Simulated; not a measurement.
# WH6O3F2 at 2 levels of theory: results, times and hardware

WH6O3F2 has 12 atoms, and is taken here as neutral and with spin multiplicity 1. A geometry optimisation at the PBE0-D4/def2-SVP level (132 basis functions) needed 94 s, on 4 threads of an Arm Neoverse V1.

Neighbour distances at the start include: W–F 1.89 Å, W–O 1.88 to 1.93 Å, W–H 1.70 Å, O–H 0.97 Å. No bond of normal length joins WH4O3F2 and H2, which come within 2.09 Å. Geometry optimisation, computed with an electronic-structure code. Settings: def2-SVP (132 functions); core potential. PBE0-D4 took 94 s on 4 threads of an Arm Neoverse V1. Result: energy −495.42390 hartree, dipole 2.63 D.

Neighbour distances at the start include: W–F 1.90 to 1.92 Å, W–O 1.85 to 1.90 Å, W–H 1.69 Å, O–H 0.95 Å. No bond of normal length joins WH4O3F2 and H2, which come within 2.22 Å. Geometry optimisation, run with an electronic-structure code. Settings: def2-mTZVP (164 functions); core potential. HF took 39 s on 4 threads of an Intel Xeon Platinum 8488C (Sapphire Rapids). Result: energy −493.55558 hartree, dipole 1.65 D.

The PBE0-D4/def2-SVP run was launched with `dft run input.yaml --threads 4 --pin off --max-ram 5120MiB --backend cpu --events-out ev --progress --plain --runs-dir out`.

Each time is the wall time of a single run on a host shared with other jobs, which makes it rough. The times of the program are those of a development build of December 2026. Unless noted, its times include a search for a lower state from other starts. Results belong to these settings; their convergence is not shown here.
